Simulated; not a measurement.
# B2SiHOF at 2 levels of theory: results, times and hardware

B2SiHOF has 6 atoms, and is taken here as neutral and with spin multiplicity 1. A run at the r²SCAN-D4/def2-SVP level (79 basis functions) finished in 1.4 s, on 1 thread of an Intel Xeon 6975P-C (Granite Rapids).

Neighbour distances include: B–Si 2.01 Å, B–F 1.46 Å, B–O 1.19 Å, B–B 1.67 Å. Single points, computed with an electronic-structure code. Each run used 1 thread of an Intel Xeon 6975P-C (Granite Rapids).

| Method | Basis | Energy (hartree) | HOMO–LUMO gap (eV) | Wall time | Notes |
| --- | --- | --- | --- | --- | --- |
| r²SCAN-D4 | def2-SVP (79 functions) | −514.42631 | 1.29 | 1.4 s | no search from other starts |
| HF | STO-3G (30 functions) | −506.77778 | – | 0.20 s |  |

No cost ratio is given, since the runs differ in settings.

The r²SCAN-D4/def2-SVP run was launched with `dft run input.yaml --threads 1 --pin off --max-ram 2610MiB --events-out events.jsonl --progress --plain --runs-dir runs`.

Times are wall-clock times, each measured once on a shared host, where other jobs can slow it. The times of the program are those of a development build of December 2026. Unless noted, its times include a search for a lower state from other starts. Results belong to these settings; their convergence is not shown here.
